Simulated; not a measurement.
Nb5GaSn2 at 2 levels of theory: results, times and hardware

The system is a crystal of composition Nb5GaSn2. A relaxation of cell and atoms at the r²SCAN level (16 atoms, 5×5×5 k mesh) finished in 72 s, on 6 threads of an AMD EPYC 9R14 (Zen 4). Every run below took under five minutes.

Starting cell: 16 atoms, space group I4/mcm, edges of 7.920 Å, angles of 96.1°, 96.1° and 141.8°, 18.13 Å³ per atom. Relaxation of cell and atoms, run with an electronic-structure code. Settings: plane waves to 500 eV with PAW (an earlier set); a 5×5×5 k mesh; no spin polarisation. r²SCAN took 72 s on 6 threads of an AMD EPYC 9R14 (Zen 4). Result: relaxed volume 18.39 Å³/atom, no gap.

Starting cell: 16 atoms, space group I4/mcm, edges of 7.994 Å, angles of 96°, 96° and 142.2°, 18.52 Å³ per atom. Relaxation of cell and atoms, run with an electronic-structure code. Settings: plane waves to 420 eV with PAW; an 8×8×8 k mesh; no spin polarisation. PBE took 3.6 min on 4 threads of an Arm Neoverse V1. Result: relaxed volume 18.56 Å³/atom, no gap.

The r²SCAN run was launched with:
    dft run input.yaml --threads 6 --pin off --max-ram 14336MiB --backend cpu --events-out ev --progress --plain --runs-dir out

Times are wall-clock times, each measured once on a host shared with other jobs, which makes it rough. The times of the program are those of a development build of December 2026. Results belong to these settings; their convergence is not shown here.
